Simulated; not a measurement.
# How long does CCSD(T) take for LiF2?

LiF2 has 3 atoms, and is taken here with a charge of −1 and with spin multiplicity 5, which need not be its ground state. A run at the CCSD(T)/def2-TZVPPD level (102 basis functions) took 3.2 s, on 4 threads of an Arm Neoverse V2, building on an earlier run. Every run below took under a minute.

No bond of normal length joins Li, F and F, which come within 3.83 Å. Single points, computed with an electronic-structure code. Settings: unrestricted; started from an earlier run. Each run used 4 threads of an Arm Neoverse V2.

| Method | Basis | Energy (hartree) | Correlation energy (hartree) | Wall time | Notes |
| --- | --- | --- | --- | --- | --- |
| BLYP-D4 | def2-TZVPD (97 functions) | −206.99080 | – | 6.5 s | no search from other starts |
| PBE-D4 | def2-TZVPD (97 functions) | −206.79489 | – | 1.2 s | no search from other starts |
| r²SCAN-D4 | def2-TZVPD (97 functions) | −206.92616 | – | 9.0 s | no search from other starts |
| HF | def2-TZVPD (97 functions) | −206.23736 | – | 0.55 s | no search from other starts |
| PBE0-D4 | def2-TZVPD (97 functions) | −206.81232 | – | 13 s |  |
| r²SCAN0-D4 | def2-TZVPD (97 functions) | −206.91140 | – | 2.7 s | no search from other starts |
| r²SCANh-D4 | def2-TZVPD (97 functions) | −206.92013 | – | 2.6 s | no search from other starts |
| MP2 | def2-TZVPD (97 functions) | −206.66875 | −0.43138 | 0.60 s | 2 frozen orbitals; no search from other starts |
| RPA@PBE | def2-TZVPD (97 functions) | −206.97691 | −0.75923 | 3.1 s | 2 frozen orbitals; no search from other starts |
| CCSD(T) | def2-TZVPPD (102 functions) | −206.70752 | −0.46986 | 3.2 s | 2 frozen orbitals; no search from other starts |

No ratio to PBE-D4/def2-TZVPD is drawn for the higher levels, because of different settings or a start from an earlier run. The highest filled level lies above zero in at least one run, where the extra charge is then held only by the finite basis.

The CCSD(T)/def2-TZVPPD run was launched with `dft run in.yaml --threads 4 --pin off --events-out ev --progress --plain --max-ram 3916MiB`.

Each time is the wall time of a single run on a shared host, where other jobs can slow it. The program was a development build of December 2026, and later builds may differ in speed. Unless noted, its times include a search for a lower state from other starts. Results belong to these settings; their convergence is not shown here.
